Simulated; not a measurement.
# GeBr3F at 2 levels of theory: results, times and hardware

GeBr3F (SMILES [F][Ge]([Br])([Br])[Br]) has 5 atoms, and is taken here as neutral and with spin multiplicity 3, which need not be its ground state. A run at the r²SCAN50-D3(BJ)-ATM/ANO-RCC-VTZP level (202 basis functions) finished in 3.9 min, on 4 threads of an Arm Neoverse V2. Every run below took under five minutes.

Neighbour distances: Ge–Br 2.27 Å, Ge–F 1.72 Å. Single point with forces, run with an electronic-structure code. Settings: ANO-RCC-VTZP (202 functions); unrestricted. r²SCAN50-D3(BJ)-ATM took 3.9 min on 4 threads of an Arm Neoverse V2. Result: energy −10017.29704 hartree, dipole 3.66 D.

Another geometry was used too. Neighbour distances: Ge–Br 2.32 Å, Ge–F 1.77 Å. Single point, computed with an electronic-structure code. Settings: def2-SVP (142 functions); unrestricted; no search from other starts. r²SCAN-D4 took 11 s on 2 threads of an Arm Neoverse V1. Result: energy −9897.99638 hartree.

The r²SCAN50-D3(BJ)-ATM/ANO-RCC-VTZP run was launched with `dft run in.yaml --threads 4 --pin off --events-out ev --progress --plain --max-ram 11315MiB`.

Times are wall-clock times, each measured once on a shared host, where other jobs can slow it. The times of the program are those of a development build of December 2026. Unless noted, its times include a search for a lower state from other starts. Results belong to these settings; their convergence is not shown here.
